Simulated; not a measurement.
# The cost of calculations on RbSnAs

The system is a crystal of composition RbSnAs. A relaxation of cell and atoms at the r²SCAN+rVV10 level (6 atoms, 6×6×2 k mesh) needed 2.0 min, on 2 threads of an AMD EPYC 7R13 (Zen 3). Every run below took under five minutes.

Starting cell: 6 atoms, space group Pmmn, edges of 3.786, 3.709 and 13.787 Å, angles of 90°, 32.27 Å³ per atom. Relaxation of cell and atoms, computed with an electronic-structure code. Settings: plane waves to 500 eV with PAW; a 6×6×2 k mesh; no spin polarisation. r²SCAN+rVV10 took 2.0 min on 2 threads of an AMD EPYC 7R13 (Zen 3). Result: relaxed volume 32.78 Å³/atom, no gap.

Starting cell: 6 atoms, space group Pmmn, edges of 4.228, 4.870 and 10.666 Å, angles of 90°, 36.60 Å³ per atom. Relaxation of cell and atoms, computed with an electronic-structure code. Settings: plane waves to 420 eV with PAW; a 6×4×2 k mesh; no spin polarisation. PBEsol took 2.1 min on 2 threads of an AMD EPYC 7R13 (Zen 3). Result: relaxed volume 32.27 Å³/atom, no gap.

The r²SCAN+rVV10 run was launched with `dft run input.yaml --threads 2 --pin off --max-ram 20275MiB --backend cpu --events-out ev --progress --plain --runs-dir out`.

Times are wall-clock times, each measured once on a shared host, where other jobs can slow it. The program was a development build of December 2026, and later builds may differ in speed. Results belong to these settings; their convergence is not shown here.
